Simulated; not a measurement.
The cost of calculations on Pt2Cu

Pt2Cu has 3 atoms, and is taken here with a charge of −1 and with spin multiplicity 1. A run at the CCSD(T)/def2-TZVPD level (134 basis functions) needed 28 s, on 4 threads of an Arm Neoverse V1, building on an earlier run.

Neighbour distances: Pt–Pt 2.49 Å, Pt–Cu 2.42 Å. Single points, computed with an electronic-structure code. Settings: def2-TZVPD (134 functions); no search from other starts; core potential; started from an earlier run. Each one ran with 4 threads of an Arm Neoverse V1.

Method        Energy (hartree)  Correlation energy (hartree)  HOMO–LUMO gap (eV)  Wall time  Notes
PBE-D4        −1879.14441       –                             0.34                2.2 s      also forces
revPBE-D4     −1879.37136       –                             0.38                1.8 s
B97M-V        −1878.89425       –                             0.50                8.5 s
r²SCAN-D4     −1879.36541       –                             0.66                4.4 s
CAM-B3LYP-D4  −1879.25121       –                             3.74                3.5 s
LC-ωPBE       −1879.03406       –                             5.49                4.2 s
PBE0-D4       −1879.00360       –                             2.00                3.0 s
B2PLYP        −1878.59293       –                             –                   4.7 s      9 frozen orbitals
RPA@PBE       −1877.38070       −1.74089                      –                   10 s       9 frozen orbitals
CCSD(T)       −1877.03526       −1.29442                      –                   28 s       9 frozen orbitals

No ratio to PBE-D4 is drawn for the higher levels, since the runs differ in settings. The highest filled level lies above zero in at least one run, where the extra charge is then held only by the finite basis. The T1 diagnostic reaches 0.063, so coupled cluster is less dependable here than usual.

The CCSD(T) run was launched with:
    dft run in.yaml --threads 4 --pin off --events-out ev --progress --plain --max-ram 3916MiB

Each time is the wall time of a single run on a host shared with other jobs, which makes it rough. The times of the program are those of a development build of December 2026. Results belong to these settings; their convergence is not shown here.
